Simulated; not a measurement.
# How long does CCSD(T) take for CH5NaOSi2?

CH5NaOSi2 has 10 atoms, and is taken here as neutral and with spin multiplicity 1. A run at the CCSD(T)/def2-SVP level (104 basis functions) needed 9.0 s, on 2 threads of an Arm Neoverse V2. Every run below took under ten seconds.

Neighbour distances include: Si–Si 2.36 Å, Na–Si 2.89 to 2.93 Å, Si–O 1.58 Å, Si–C 1.89 Å. Single points, run with an electronic-structure code. Each run used 2 threads of an Arm Neoverse V2.
- MP2 (def2-TZVPP, 248 functions; 13 frozen orbitals): 7.2 s; energy −856.29641 hartree, correlation energy −0.82991 hartree
- CCSD(T) (def2-SVP, 104 functions; 13 frozen orbitals): 9.0 s; energy −855.65418 hartree, correlation energy −0.59435 hartree

No cost ratio is given, since the runs differ in settings.

Another geometry was used too. Neighbour distances include: Si–Si 2.29 Å, Na–Si 2.88 to 3.03 Å, Si–O 1.54 Å, Si–C 1.92 Å. Single point, computed with an electronic-structure code. Settings: def2-SVP (104 functions); no search from other starts. r²SCAN-D4 took 2.1 s on 2 threads of an Arm Neoverse V2. Result: energy −857.18088 hartree.

The CCSD(T)/def2-SVP run was launched with `dft run input.yaml --threads 2 --pin off --max-ram 4350MiB --events-out events.jsonl --progress --plain --runs-dir runs`.

Each time is the wall time of a single run on a shared host, where other jobs can slow it. The times of the program are those of a development build of December 2026. Unless noted, its times include a search for a lower state from other starts. The results hold for the settings shown, and need not be converged.
